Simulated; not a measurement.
# What HF and r²SCAN cost for C2LiO

C2LiO (SMILES [Li-]1[C]2=[C][O+]12) has 4 atoms, and is taken here as neutral and with spin multiplicity 2. A run at the r²SCAN-D4/def2-SVP level (51 basis functions) needed 5.7 s, on 1 thread of an AMD EPYC (Zen 3). Every run below took under ten seconds.

Neighbour distances: C–O 1.39 to 1.48 Å, C–C 1.37 Å, Li–O 1.78 Å, Li–C 1.88 Å. Single points, run with an electronic-structure code. Settings: unrestricted. Each run used 1 thread of an AMD EPYC (Zen 3).
- r²SCAN-D4 (def2-SVP, 51 functions; no search from other starts): 5.7 s; energy −158.56263 hartree
- HF (STO-3G, 20 functions): 2.0 s; energy −155.80993 hartree

No ratio is drawn from the two times, since the runs differ in settings. A busy host probably lengthened the runs of r²SCAN-D4/def2-SVP and HF/STO-3G.

The r²SCAN-D4/def2-SVP run was launched with `dft run input.yaml --threads 1 --pin off --max-ram 2610MiB --events-out events.jsonl --progress --plain --runs-dir runs`.

Each time is the wall time of a single run on a host shared with other jobs, which makes it rough. The times of the program are those of a development build of December 2026. Unless noted, its times include a search for a lower state from other starts. The results hold for the settings shown, and need not be converged.
